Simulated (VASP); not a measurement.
# The cost of calculations on Ba6Ti8Cd2O24

The system is a supercell of composition Ba6Ti8Cd2O24. A run at the r²SCAN level (40 atoms, 1×1×1 shifted k mesh) needed 14 min in VASP, with 1 MPI rank on an Intel Xeon 6975P-C (Granite Rapids).

Cell: 40 atoms, edges of 7.940 Å, angles of 90°, 12.52 Å³ per atom. Single points with forces and stress, run with VASP 6.6.1. Settings: plane waves to 520 eV with PAW (Ba_sv, Cd, O, Ti_sv); a 1×1×1 shifted k mesh; no spin polarisation; symmetry off. Hardware for each run: 1 MPI rank on an Intel Xeon 6975P-C (Granite Rapids).

| Method | Gap (eV) | Pressure (GPa) | Largest force (eV/Å) | Wall time |
| --- | --- | --- | --- | --- |
| PBEsol | 2.70 | 0.9 | 0.150 | 7.0 min |
| r²SCAN | 3.15 | 4.0 | 0.260 | 14 min |

No cost ratio is given, since the runs differ in settings. The gap is 0.45 eV wider with r²SCAN than with PBEsol. The time of r²SCAN includes a first step with PBE, which took 5.2 min.

Each step of the r²SCAN run was launched with `mpirun -np 1 vasp_std > vasp.out`.

Times are wall-clock times, each measured once on a host shared with other jobs, which makes it rough. Gaps lie between the cell's highest filled and lowest empty level on the k mesh. The 1×1×1 mesh is coarse, and a denser one would cost more. The results hold for the settings shown, and need not be converged.
